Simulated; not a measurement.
YbRhIn5 at 3 levels of theory: results, times and hardware

The system is a crystal of composition YbRhIn5. A relaxation of cell and atoms at the r²SCAN level (7 atoms, 4×4×4 k mesh) took 14 s, on 8 threads of an Intel Xeon 6975P-C (Granite Rapids). Every run below took under a minute.

Starting cell: 7 atoms, space group P4/mmm, edges of 4.615, 4.615 and 7.453 Å, angles of 90°, 22.67 Å³ per atom. Relaxations of cell and atoms, computed with an electronic-structure code. Settings: a 4×4×4 k mesh; no spin polarisation.

Method  Basis        Relaxed volume (Å³/atom)  Gap (eV)  Wall time  Hardware
PBE     PAW, 420 eV  23.44                     none      19 s       8 threads, Intel Xeon Platinum 8259CL (Cascade Lake)
PBEsol  PAW, 420 eV  22.09                     none      16 s       8 threads, Intel Xeon Platinum 8259CL (Cascade Lake)
r²SCAN  PAW, 500 eV  22.62                     none      14 s       8 threads, Intel Xeon 6975P-C (Granite Rapids)

No ratio to PBE is drawn for r²SCAN, since the runs differ in hardware and settings.

The r²SCAN run was launched with:
    dft run input.yaml --threads 8 --pin off --max-ram 14336MiB --backend cpu --events-out ev --progress --plain --runs-dir out

Times are wall-clock times, each measured once on a shared host, where other jobs can slow it. The times of the program are those of a development build of December 2026. The results hold for the settings shown, and need not be converged.
